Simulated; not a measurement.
# GeSiHOCl: results and run times by method

GeSiHOCl (SMILES Cl[SiH]1[O][Ge]1) has 5 atoms, and is taken here as neutral and with spin multiplicity 1. A run at the CCSD(T)/def2-TZVP level (159 basis functions) finished in 45 s, on 2 threads of an Intel Xeon Platinum 8259CL (Cascade Lake).

Neighbour distances include: Ge–Si 2.32 Å, Ge–O 1.78 Å, Si–Cl 2.03 Å, Si–O 1.73 Å. Single points, computed with an electronic-structure code. Each run used 2 threads of an Intel Xeon Platinum 8259CL (Cascade Lake).

| Method | Basis | Energy (hartree) | HOMO–LUMO gap (eV) | Wall time | Notes |
| --- | --- | --- | --- | --- | --- |
| r²SCAN-D4 | def2-SVP (87 functions) | −2901.92541 | 2.15 | 1.4 s | no search from other starts |
| HF | STO-3G (42 functions) | −2866.37679 | – | 0.30 s |  |

No ratio is drawn from the two times, since the runs differ in settings.

Another geometry was used too. Neighbour distances include: Ge–Si 2.36 Å, Ge–O 1.85 Å, Si–Cl 2.08 Å, Si–O 1.71 Å. Single point, computed with an electronic-structure code. Settings: def2-TZVP (159 functions). CCSD(T) (20 frozen orbitals) took 45 s on 2 threads of an Intel Xeon Platinum 8259CL (Cascade Lake). Result: energy −2900.17662 hartree, correlation energy −0.81637 hartree.

The CCSD(T)/def2-TZVP run was launched with `dft run input.yaml --threads 2 --pin off --max-ram 4350MiB --events-out events.jsonl --progress --plain --runs-dir runs`.

Each time is the wall time of a single run on a shared host, where other jobs can slow it. The program was a development build of December 2026, and later builds may differ in speed. Unless noted, its times include a search for a lower state from other starts. Results belong to these settings; their convergence is not shown here.
